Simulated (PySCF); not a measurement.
# GeN2H6Cl2 at 2 levels of theory: results, times and hardware

GeN2H6Cl2 has 11 atoms, and is taken here as neutral and with spin multiplicity 1. An NMR calculation at the PBE0/pcSseg-1 level (153 basis functions) finished in 23 s in PySCF, on 1 thread of an Arm Neoverse V2.

Neighbour distances: Ge–Cl 2.29 Å, Ge–N 2.12 Å, N–H 1.02 to 1.06 Å. No bond of normal length joins GeNH3Cl2 and NH3, which come within 1.77 Å. TDDFT calculation with polarisability, computed with PySCF 2.14.0 (with in-house routines). Settings: def2-SVPD (180 functions); density fitting. CAM-B3LYP (6 singlets and 2 triplets) took 39 s on 1 thread of an Arm Neoverse V2. Result: lowest singlet excitation 5.45 eV, HOMO–LUMO gap 8.40 eV.

The geometry is the same as above. NMR calculation with field gradients, run with PySCF 2.14.0 (with in-house routines). Settings: pcSseg-1 (153 functions); density fitting. PBE0 took 23 s on 1 thread of an Arm Neoverse V2. Result: mean H shielding 28.26 ppm, HOMO–LUMO gap 6.45 eV.

Each time is the wall time of a single run on a shared host, where other jobs can slow it. Results belong to these settings; their convergence is not shown here.
